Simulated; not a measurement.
CH4GaO2: results and run times by method

CH4GaO2 has 8 atoms, and is taken here with a charge of +1 and with spin multiplicity 1. A run at the r²SCAN-D4/def2-SVP level (94 basis functions) took 1.4 s, on 2 threads of an Arm Neoverse V2. Every run below took under ten seconds.

Neighbour distances: Ga–O 2.26 to 2.30 Å, C–O 1.21 Å, O–H 0.97 Å, C–H 1.10 Å. Single points, computed with an electronic-structure code. Each one ran with 2 threads of an Arm Neoverse V2.

Method     Basis                    Energy (hartree)  Wall time  Notes
r²SCAN-D4  def2-SVP (94 functions)  −2115.08029       1.4 s      no search from other starts
HF         STO-3G (37 functions)    −2088.06154       0.62 s

No cost ratio is given, since the runs differ in settings.

The r²SCAN-D4/def2-SVP run was launched with:
    dft run input.yaml --threads 2 --pin off --max-ram 4350MiB --events-out events.jsonl --progress --plain --runs-dir runs

Each time is the wall time of a single run on a shared host, where other jobs can slow it. The program was a development build of December 2026, and later builds may differ in speed. Unless noted, its times include a search for a lower state from other starts. Results belong to these settings; their convergence is not shown here.
